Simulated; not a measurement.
# What LDA and CCSD(T) cost for CH5NO2SSi

CH5NO2SSi (SMILES N[Si]1(O)OCS1) has 11 atoms, and is taken here as neutral and with spin multiplicity 1. A run at the CCSD(T)/def2-TZVPP level (278 basis functions) needed 69 s, on 4 threads of an Intel Xeon 6975P-C (Granite Rapids). Every run below took under five minutes.

Neighbour distances include: Si–S 2.12 Å, Si–O 1.63 to 1.66 Å, C–S 1.85 Å, Si–N 1.69 Å. Single points, computed with an electronic-structure code. Each run used 4 threads of an Intel Xeon 6975P-C (Granite Rapids).

| Method | Basis | Energy (hartree) | Correlation energy (hartree) | HOMO–LUMO gap (eV) | Dipole (D) | Wall time | Notes |
| --- | --- | --- | --- | --- | --- | --- | --- |
| LDA | def2-TZVPP (278 functions) | −929.87753 | – | 5.08 | – | 1.2 s |  |
| revPBE-D4 | def2-TZVPP (278 functions) | −934.09246 | – | 5.20 | – | 1.6 s |  |
| B97M-V | def2-TZVPP (278 functions) | −934.05254 | – | 5.80 | – | 5.5 s |  |
| r²SCAN-D4 | def2-TZVPP (278 functions) | −934.10733 | – | 5.72 | 2.25 | 3.1 s | also forces |
| HF | def2-mTZVP (145 functions) | −931.65129 | – | – | 2.36 | 3.2 s | also forces |
| HSE06-D4 | def2-TZVPP (278 functions) | −933.73505 | – | 6.63 | – | 2.6 s |  |
| PBE0-D4 | def2-TZVPP (278 functions) | −933.76091 | – | 7.41 | – | 2.5 s |  |
| ωB97X-V | def2-TZVPP (278 functions) | −934.09586 | – | 11.87 | – | 4.8 s |  |
| B2PLYP | def2-TZVPP (278 functions) | −933.86255 | – | – | – | 4.5 s | 14 frozen orbitals |
| MP2 | def2-QZVPP (518 functions) | −932.96156 | −1.22711 | – | – | 17 s | 14 frozen orbitals |
| RPA@PBE | def2-TZVPP (278 functions) | −933.41884 | −1.79030 | – | – | 4.9 s | 14 frozen orbitals |
| CCSD(T) | def2-TZVPP (278 functions) | −932.91991 | −1.21792 | – | – | 69 s | 14 frozen orbitals |

On like hardware and at like settings, B2PLYP/def2-TZVPP took about 3.8 times as long as LDA/def2-TZVPP, RPA@PBE/def2-TZVPP about 4.1 times and CCSD(T)/def2-TZVPP about 58 times. No ratio to LDA/def2-TZVPP is drawn for r²SCAN-D4/def2-TZVPP or MP2/def2-QZVPP, since the runs differ in settings.

The CCSD(T)/def2-TZVPP run was launched with `dft run in.yaml --threads 4 --pin off --events-out ev --progress --plain --max-ram 10444MiB`.

Times are wall-clock times, each measured once on a shared host, where other jobs can slow it. The times of the program are those of a development build of December 2026. Unless noted, its times include a search for a lower state from other starts. The results hold for the settings shown, and need not be converged.
